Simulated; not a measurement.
# The cost of calculations on W3N3

W3N3 has 6 atoms, and is taken here with a charge of +1 and with spin multiplicity 3, which need not be its ground state. A run at the PBE0-D4/def2-TZVP level (213 basis functions) finished in 40 s, on 4 threads of an Arm Neoverse V1. Every run below took under five minutes.

Neighbour distances: W–W 2.52 to 2.58 Å, W–N 1.84 to 1.94 Å. Single points, computed with an electronic-structure code. Settings: def2-TZVP (213 functions); unrestricted; no search from other starts; core potential. Each run used 4 threads of an Arm Neoverse V1.
- PBE-D4 (started from an earlier run): 21 s; energy −365.30726 hartree
- r²SCAN-D4 (started from an earlier run): 63 s; energy −365.35004 hartree
- PBE0-D4: 40 s; energy −365.08514 hartree

No ratio to PBE-D4 is drawn for r²SCAN-D4 or PBE0-D4, because of different settings or a start from an earlier run. ⟨S²⟩ of the unrestricted determinant reaches 2.45, against 2.00 for a pure spin state.

The PBE0-D4 run was launched with `dft run in.yaml --threads 4 --pin off --events-out ev --progress --plain --max-ram 4787MiB`.

Each time is the wall time of a single run on a shared host, where other jobs can slow it. The program was a development build of December 2026, and later builds may differ in speed. Results belong to these settings; their convergence is not shown here.
